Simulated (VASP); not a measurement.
Cd15PbS16: results and run times by method

The system is a supercell of composition Cd15PbS16. A run at the r²SCAN level (32 atoms, 3×3×2 k mesh) finished in 4.2 min in VASP, on one NVIDIA H100 GPU and 4 MPI ranks on an AMD EPYC 7R13 (Zen 3).

Cell: 32 atoms, edges of 8.300, 8.300 and 13.474 Å, angles of 90°, 90° and 120°, 25.12 Å³ per atom. Single points with forces and stress, run with VASP 6.6.1. Settings: a 3×3×2 k mesh; no spin polarisation.

Method  Basis                      Gap (eV)  Pressure (GPa)  Largest force (eV/Å)  Wall time  Hardware                                                  Notes
PBE     PAW (Cd, Pb_d, S), 520 eV  0.77      3.6             0.031                 7.2 min    4 MPI ranks, Intel Xeon Platinum 8488C (Sapphire Rapids)  also fields on a grid
r²SCAN  PAW (Cd, Pb_d, S), 440 eV  1.11      2.1             0.033                 4.2 min    1 × NVIDIA H100 + 4 MPI ranks, AMD EPYC 7R13 (Zen 3)      also field gradients

No ratio is drawn from the two times, since the runs differ in hardware and settings. The time of r²SCAN includes a first step with PBE, which took 2.2 min.

Each step of the r²SCAN run was launched with:
    mpirun -np 4 vasp_std > vasp.out

Each time is the wall time of a single run on a shared host, where other jobs can slow it. Other jobs may have used the GPU too. Gaps lie between the cell's highest filled and lowest empty level on the k mesh. Results belong to these settings; their convergence is not shown here.
